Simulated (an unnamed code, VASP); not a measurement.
# Na4Ag2Cl6 at 3 levels of theory: results, times and hardware

The system is an interface cell of composition Na4Ag2Cl6. A run at the HSE06 level (12 atoms, 4×4×1 k mesh) needed 11 min in VASP, with 4 MPI ranks on an Intel Xeon Platinum 8375C (Ice Lake).

Cell: 12 atoms, edges of 3.852, 3.852 and 16.797 Å, angles of 90°. Single points with forces and stress, computed with VASP 6.6.1. Settings: plane waves to 400 eV with PAW (Ag, Cl, Na_pv); no spin polarisation.
- PBEsol (6×6×1 mesh; also fields on a grid): 70 s with 1 MPI rank on an Intel Xeon Platinum 8488C (Sapphire Rapids); gap 1.65 eV, largest force 0.014 eV/Å
- HSE06 (4×4×1 mesh; PRECFOCK = Fast): 11 min with 4 MPI ranks on an Intel Xeon Platinum 8375C (Ice Lake); gap 3.27 eV, largest force 0.146 eV/Å

No ratio is drawn from the two times, since the runs differ in hardware and settings. The time of HSE06 includes a first step with PBE, which took 39 s.

The cell is the same as above. Single points with forces, populations and analysis of states, run with the unnamed code. Settings: a 4×4×1 k mesh; no spin polarisation. Hardware for each run: 7 threads of an Arm Neoverse V2.
- r²SCAN (plane waves to 500 eV with PAW): gap 2.38 eV, largest force 0.142 eV/Å
- HSE06 (plane waves to 420 eV with PAW): gap 3.29 eV, largest force 0.153 eV/Å

Each step of the HSE06 (VASP) run was launched with `mpirun -np 4 vasp_std > vasp.out`.

Times are wall-clock times, each measured once on a shared host, where other jobs can slow it. Gaps lie between the cell's highest filled and lowest empty level on the k mesh. The results hold for the settings shown, and need not be converged.
